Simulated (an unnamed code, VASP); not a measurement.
# Pb33Te32: PBEsol and HSE06

The system is a supercell of composition Pb33Te32 with a charge of +2 per cell. A run at the HSE06 level (65 atoms, 1×1×1 shifted k mesh) needed 64 s in the unnamed code, on one NVIDIA H100 GPU and 11 threads of an AMD EPYC 7R13 (Zen 3).

Cell: 65 atoms, edges of 12.880 Å, angles of 90°, 32.87 Å³ per atom. Single point with forces, populations and analysis of states, computed with the unnamed code. Settings: plane waves to 420 eV with PAW; a 1×1×1 shifted k mesh; no spin polarisation; symmetry off. HSE06 took 64 s on one NVIDIA H100 GPU and 11 threads of an AMD EPYC 7R13 (Zen 3). Result: largest force 0.073 eV/Å.

At one k point in this cell, the results of HSE06 may be off.

Cell: 65 atoms, edges of 12.880 Å, angles of 90°, 32.87 Å³ per atom. Its atoms' positions may differ from those above. Single point with forces and stress, computed with VASP 6.6.1. Settings: plane waves to 400 eV with PAW (Pb_d, Te); a 1×1×1 shifted k mesh; no spin polarisation; symmetry off; PBEsol. Result: largest force 0.032 eV/Å.

The HSE06 run was launched with `dft run in.yaml --threads 11 --pin off --max-ram 102600MiB --runs-dir r --events-out ev --progress --plain --backend cuda --devices 0, --max-vram 75GiB`.

Each time is the wall time of a single run on a shared host, where other jobs can slow it. Other jobs may have used the GPU too. The times of the unnamed code are those of a development build of December 2026. Results belong to these settings; their convergence is not shown here.
